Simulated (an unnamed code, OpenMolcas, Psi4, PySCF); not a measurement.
How long does CCSD(T) take for C2H5I?

C2H5I (SMILES CCI) has 8 atoms, and is taken here as neutral and with spin multiplicity 3, which need not be its ground state. A run at the CCSD(T)/def2-SVP level (79 basis functions) needed 98 s in the unnamed code, on 1 thread of an Arm Neoverse V1. Every run below took under five minutes.

Neighbour distances: C–I 2.15 Å, C–C 1.51 Å, C–H 1.09 to 1.10 Å. Single points, computed with the unnamed code. Settings: def2-SVP (79 functions); unrestricted; core potential. Each run used 1 thread of an Arm Neoverse V1.

Method   Energy (hartree)  Correlation energy (hartree)  Wall time  Notes
PBE      −376.56540        –                             24 s
revPBE   −376.71241        –                             25 s
r²SCAN   −376.75761        –                             75 s
HF       −375.08179        –                             9.6 s
B3LYP    −376.79042        –                             31 s
PBE0     −376.60945        –                             28 s
ωB97M-V  −376.61380        –                             3.8 min
B2PLYP   −376.30760        –                             30 s       6 frozen orbitals
MP2      −375.47618        −0.39439                      9.0 s      6 frozen orbitals
RPA@PBE  −375.73293        −0.68105                      45 s       6 frozen orbitals
CCSD(T)  −375.52888        −0.44709                      98 s       6 frozen orbitals

No ratio to PBE is drawn for the higher levels, because of different settings or searches for a lower state. MP2 gives 88 % of the correlation energy of CCSD(T).

The geometry is the same as above. Single points, run with Psi4 1.11. Settings: def2-SVP (79 functions); unrestricted; core potential. Each one ran with 1 thread of an Intel Xeon at 2.5 GHz (Skylake/Cascade Lake).

Method  Energy (hartree)  Correlation energy (hartree)  Dipole (D)  Notes
PBE     −376.56540        –                             0.54        also forces
r²SCAN  −376.75737        –                             0.56        also forces
HF      −375.08108        –                             0.53        also forces
B3LYP   −376.78906        –                             0.41        also forces
B2PLYP  −376.30646        –                             –           6 frozen orbitals; density fitting for correlation
MP2     −375.47528        −0.39420                      –           6 frozen orbitals
MP3     −375.51015        −0.42907                      –           6 frozen orbitals
CCSD    −375.51764        −0.43585                      –           6 frozen orbitals

The geometry is the same as above. Single points, computed with PySCF 2.14.0. Settings: def2-SVP (79 functions); unrestricted; core potential.

Method   Energy (hartree)  Correlation energy (hartree)  Dipole (D)  Hardware                   Notes
PBE      −376.56540        –                             0.54        1 thread, Arm Neoverse V1
r²SCAN   −376.75761        –                             0.56        1 thread, Arm Neoverse V1
B3LYP    −376.79042        –                             0.37        1 thread, Arm Neoverse V1
B2PLYP   −376.30760        –                             –           1 thread, Arm Neoverse V2  6 frozen orbitals
CCSD(T)  −375.52888        −0.44709                      –           1 thread, Arm Neoverse V1  6 frozen orbitals

The geometry is the same as above. Single points, run with OpenMolcas 26.06. Settings: def2-SVP (79 functions); core potential. Each one ran with 1 thread of an Arm Neoverse V1.

Method   Energy (hartree)  Dipole (D)  Notes
PBE      −376.56540        0.54        unrestricted
r²SCAN   −376.75761        0.56        unrestricted
HF       −375.08108        0.53        unrestricted
PBE0     −376.60945        0.42        unrestricted
CCSD(T)  −375.52796        –           6 frozen orbitals; restricted open-shell

The CCSD(T) (unnamed code) run was launched with:
    dft run run.yaml --threads 1 --pin off --max-ram 3480MiB --events-out events.jsonl --progress --plain --runs-dir runs

Each time is the wall time of a single run on a host shared with other jobs, which makes it rough. The times of the unnamed code are those of a development build of December 2026. Unless noted, its times include a search for a lower state from other starts. Results belong to these settings; their convergence is not shown here.
